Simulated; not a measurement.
# Ge9NH16 at 3 levels of theory: results, times and hardware

Ge9NH16 has 26 atoms, and is taken here with a charge of −1 and with spin multiplicity 3, which need not be its ground state. A run at the PBE0-D4/def2-TZVP level (559 basis functions) needed 18 s, on one NVIDIA H100 GPU and 2 threads of an AMD EPYC 7R13 (Zen 3). Every run below took under a minute.

Neighbour distances: Ge–Ge 2.42 to 2.43 Å, Ge–N 1.86 Å, Ge–H 1.54 to 1.55 Å, N–H 1.02 Å. Single points, run with an electronic-structure code. Settings: def2-TZVP (559 functions); unrestricted; no search from other starts; density fitting. Each run used one NVIDIA H100 GPU and 2 threads of an AMD EPYC 7R13 (Zen 3).
- LDA (started from an earlier run): 12 s; energy −18728.59286 hartree
- PBE-D4 (started from an earlier run): 11 s; energy −18754.65742 hartree
- PBE0-D4: 18 s; energy −18755.15535 hartree

No ratio to PBE-D4 is drawn for PBE0-D4, since the runs differ in settings. The highest filled level lies above zero in at least one run, where the extra charge is then held only by the finite basis. A busy host probably lengthened the runs of LDA and PBE0-D4.

The PBE0-D4 run was launched with `dft run in.yaml --threads 2 --pin off --events-out ev --progress --plain --max-ram 32768MiB --backend cuda --devices 0, --max-vram 18GiB`.

Each time is the wall time of a single run on a host shared with other jobs, which makes it rough. Other jobs may have used the GPU too. The times of the program are those of a development build of December 2026. The results hold for the settings shown, and need not be converged.
